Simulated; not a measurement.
# How long does CCSD(T) take for C3H6BrN?

C3H6BrN (SMILES CN=C(C)Br) has 11 atoms, and is taken here as neutral and with spin multiplicity 1. A run at the CCSD(T)/def2-TZVPP level (256 basis functions) finished in 8.0 min, on 4 threads of an Arm Neoverse N1. Every run below took under ten minutes.

Neighbour distances: C–Br 1.94 Å, C–N 1.24 to 1.44 Å, C–C 1.49 Å, C–H 1.09 to 1.10 Å. Single points, computed with an electronic-structure code. Each one ran with 4 threads of an Arm Neoverse N1.

| Method | Basis | Energy (hartree) | Correlation energy (hartree) | HOMO–LUMO gap (eV) | Dipole (D) | Wall time | Notes |
| --- | --- | --- | --- | --- | --- | --- | --- |
| BLYP-D4 | def2-TZVPP (256 functions) | −2746.85595 | – | 4.83 | – | 4.1 s |  |
| revPBE-D4 | def2-TZVPP (256 functions) | −2746.64464 | – | 4.84 | – | 4.1 s |  |
| B97M-V | def2-TZVPP (256 functions) | −2746.41833 | – | 5.60 | – | 19 s |  |
| r²SCAN-D4 | def2-TZVPP (256 functions) | −2746.77069 | – | 5.33 | 3.21 | 10 s | also forces |
| HF | x2c-TZVPPall (256 functions) | −2776.11144 | – | – | 3.36 | 34 s | also forces |
| HSE06-D4 | def2-TZVPP (256 functions) | −2746.38172 | – | 6.51 | – | 7.0 s |  |
| PBE0-D4 | def2-TZVPP (256 functions) | −2746.38758 | – | 7.30 | – | 6.0 s |  |
| ωB97X-V | def2-TZVPP (256 functions) | −2746.59798 | – | 11.97 | – | 15 s |  |
| PBE-QIDH | def2-TZVPP (256 functions) | −2746.04381 | – | – | – | 12 s | 13 frozen orbitals |
| MP2 | def2-QZVPP (497 functions) | −2745.41395 | −1.35159 | – | – | 51 s | 13 frozen orbitals |
| RPA@PBE | def2-TZVPP (256 functions) | −2745.51320 | −1.56651 | – | – | 11 s | 13 frozen orbitals |
| CCSD(T) | def2-TZVPP (256 functions) | −2745.06870 | −1.06364 | – | – | 8.0 min | 13 frozen orbitals |

At the same numerical settings on the same kind of machine, PBE-QIDH/def2-TZVPP took about 2.9 times as long as BLYP-D4/def2-TZVPP, RPA@PBE/def2-TZVPP about 2.6 times and CCSD(T)/def2-TZVPP about 120 times. No ratio to BLYP-D4/def2-TZVPP is drawn for r²SCAN-D4/def2-TZVPP or MP2/def2-QZVPP, since the runs differ in settings.

The CCSD(T)/def2-TZVPP run was launched with `dft run in.yaml --threads 4 --pin off --events-out ev --progress --plain --max-ram 10444MiB`.

Times are wall-clock times, each measured once on a shared host, where other jobs can slow it. The program was a development build of December 2026, and later builds may differ in speed. Unless noted, its times include a search for a lower state from other starts. The results hold for the settings shown, and need not be converged.
